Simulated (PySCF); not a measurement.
# C3H10N2Si2 at 2 levels of theory: results, times and hardware

C3H10N2Si2 has 17 atoms, and is taken here as neutral and with spin multiplicity 1. An NMR calculation at the PBE0/pcSseg-1 level (183 basis functions) needed 28 s in PySCF, on 1 thread of an Arm Neoverse V1.

Neighbour distances include: Si–Si 2.55 Å, Si–N 1.74 to 1.75 Å, Si–C 1.87 Å, C–C 1.34 to 1.50 Å. NMR calculations, computed with PySCF 2.14.0 (with in-house routines). Settings: pcSseg-1 (183 functions); density fitting. Each one ran with 1 thread of an Arm Neoverse V1.
- KT2: 36 s; mean C shielding 84.2 ppm, mean H shielding 27.59 ppm, HOMO–LUMO gap 4.25 eV
- PBE0 (also field gradients): 28 s; mean C shielding 78.5 ppm, mean H shielding 27.73 ppm, HOMO–LUMO gap 6.60 eV

No cost ratio is given, since the runs differ in settings.

Times are wall-clock times, each measured once on a host shared with other jobs, which makes it rough. The results hold for the settings shown, and need not be converged.
